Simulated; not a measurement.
# How long does r²SCAN take for Mg2Ga3AlO8?

The system is a periodic cell of composition Mg2Ga3AlO8. A run at the r²SCAN level (56 atoms, 1×1×1 shifted k mesh) finished in 13 s, on one NVIDIA H100 GPU and 2 threads of an AMD EPYC 7R13 (Zen 3).

Cell: 56 atoms, space group Pmna, edges of 8.298 Å, angles of 90°, 10.20 Å³ per atom. Single point with forces, populations, fields on a grid and analysis of states, run with an electronic-structure code. Settings: plane waves to 500 eV with PAW; a 1×1×1 shifted k mesh; no spin polarisation; symmetry off. r²SCAN took 13 s on one NVIDIA H100 GPU and 2 threads of an AMD EPYC 7R13 (Zen 3). Result: gap 5.44 eV, largest force 0.077 eV/Å.

Starting cell: 56 atoms, space group P1, edges of 8.296 Å, angles of 90°, 10.20 Å³ per atom. Relaxation of the atoms and part of the cell, run with an electronic-structure code. Further output: populations. Settings: plane waves to 420 eV with PAW; a 1×1×1 shifted k mesh; no spin polarisation; symmetry off. PBEsol took 42 s on one NVIDIA H100 GPU and 2 threads of an AMD EPYC 7R13 (Zen 3). Result: relaxed volume 10.20 Å³/atom, gap 4.68 eV.

The r²SCAN run was launched with `dft run in.yaml --threads 2 --pin off --max-ram 20900MiB --runs-dir r --events-out ev --progress --plain --backend cuda --devices 0, --max-vram 18GiB`.

Times are wall-clock times, each measured once on a host shared with other jobs, which makes it rough. Other jobs may have used the GPU too. The program was a development build of December 2026, and later builds may differ in speed. Gaps are read on the k mesh, which can miss the band edges. The 1×1×1 mesh is coarse, and a denser one would cost more. Results belong to these settings; their convergence is not shown here.
